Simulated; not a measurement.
# AgSn8O16: results and run times by method

The system is a supercell of composition AgSn8O16 with a charge of −1 per cell. A run at the HSE06 level (25 atoms, 1×1×1 shifted k mesh) needed 19 s, on 8 threads of an Arm Neoverse V1, building on an earlier run. Every run below took under a minute.

Cell: 25 atoms, edges of 6.827, 6.827 and 6.476 Å, angles of 90°, 12.07 Å³ per atom. Single points with forces, computed with an electronic-structure code. Settings: a 1×1×1 shifted k mesh; no spin polarisation. Hardware for each run: 8 threads of an Arm Neoverse V1.

| Method | Basis | Gap (eV) | Largest force (eV/Å) | Wall time | Notes |
| --- | --- | --- | --- | --- | --- |
| LDA | PAW (an earlier set), 420 eV | 1.57 | 0.340 | 2.1 s |  |
| PBE | PAW (an earlier set), 550 eV | 1.61 | 0.022 | 2.9 s |  |
| r²SCAN | PAW (an earlier set), 500 eV | 1.69 | 0.215 | 3.9 s |  |
| HSE06 | PAW (an earlier set), 420 eV | 2.23 | 0.357 | 19 s | started from an earlier run; also populations and analysis of states |

No ratio to PBE is drawn for r²SCAN or HSE06, since the runs differ in settings. The gap is 0.66 eV wider with HSE06 than with LDA. At one k point in this cell, the results of HSE06 may be off.

The HSE06 run was launched with `dft run input.yaml --threads 8 --pin off --max-ram 19783MiB --backend cpu --events-out ev --progress --plain --runs-dir out`.

Each time is the wall time of a single run on a host shared with other jobs, which makes it rough. The program was a development build of December 2026, and later builds may differ in speed. Gaps lie between the cell's highest filled and lowest empty level on the k mesh. The 1×1×1 mesh is coarse, and a denser one would cost more. The results hold for the settings shown, and need not be converged.
